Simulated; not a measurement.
# Timings for Sn3Br6: PBE, RPA@PBE and more

Sn3Br6 has 9 atoms, and is taken here as neutral and with spin multiplicity 1. A run at the RPA@PBE/def2-SVP level (270 basis functions) finished in 27 s, on 4 threads of an Arm Neoverse V2, building on an earlier run. Every run below took under a minute.

Neighbour distances: Sn–Br 2.57 to 3.23 Å. Single points, computed with an electronic-structure code. Settings: def2-SVP (270 functions); no search from other starts; core potential; started from an earlier run. Hardware for each run: 4 threads of an Arm Neoverse V2.

| Method | Energy (hartree) | Correlation energy (hartree) | HOMO–LUMO gap (eV) | Dipole (D) | Wall time | Notes |
| --- | --- | --- | --- | --- | --- | --- |
| PBE-D4 | −16084.09650 | – | 3.49 | – | 8.0 s |  |
| r²SCAN-D4 | −16086.59011 | – | 3.89 | 4.39 | 22 s | also forces |
| PBE0-D4 | −16084.63963 | – | 5.14 | – | 26 s |  |
| MP2 | −16074.71678 | −1.66762 | – | – | 31 s | 66 frozen orbitals |
| RPA@PBE | −16075.35220 | −2.42944 | – | – | 27 s | 66 frozen orbitals |

No ratio to PBE-D4 is drawn for the higher levels, because of different settings or a start from an earlier run.

The RPA@PBE run was launched with `dft run in.yaml --threads 4 --pin off --events-out ev --progress --plain --max-ram 6963MiB`.

Times are wall-clock times, each measured once on a shared host, where other jobs can slow it. The times of the program are those of a development build of December 2026. The results hold for the settings shown, and need not be converged.
